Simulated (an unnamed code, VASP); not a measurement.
# Ga15SiAs16 at 2 levels of theory: results, times and hardware

The system is a supercell of composition Ga15SiAs16 with a charge of +1 per cell. A run at the HSE06 level (32 atoms, 1×1×1 k mesh) finished in 5.2 min in VASP, on one NVIDIA H100 GPU and 1 MPI rank on an AMD EPYC 7R13 (Zen 3).

Cell: 32 atoms, edges of 9.950 Å, angles of 109.5°, 23.70 Å³ per atom. Single point with forces and stress, run with VASP 6.6.1. Settings: plane waves to 520 eV with PAW (As, Ga_d, Si); a 1×1×1 k mesh; no spin polarisation. HSE06 (PRECFOCK = Fast) took 5.2 min on one NVIDIA H100 GPU and 1 MPI rank on an AMD EPYC 7R13 (Zen 3). Result: largest force 0.008 eV/Å.

The time of HSE06 includes a first step with PBE, which took 57 s.

Another structure of this composition, at the start: 32 atoms, edges of 9.705 Å, angles of 109.5°, 21.99 Å³ per atom. Relaxation of the atoms, run with the unnamed code. Further output: fields on a grid. Settings: plane waves to 420 eV with PAW; a 3×3×3 k mesh; no spin polarisation; LDA. Result: gap 0.46 eV.

Each step of the HSE06 run was launched with `mpirun -np 1 vasp_gam > vasp.out`.

Times are wall-clock times, each measured once on a host shared with other jobs, which makes it rough. Other jobs may have used the GPU too. The unnamed code was a development build of December 2026. Gaps lie between the cell's highest filled and lowest empty level on the k mesh. The 1×1×1 mesh is coarse, and a denser one would cost more. Results belong to these settings; their convergence is not shown here.
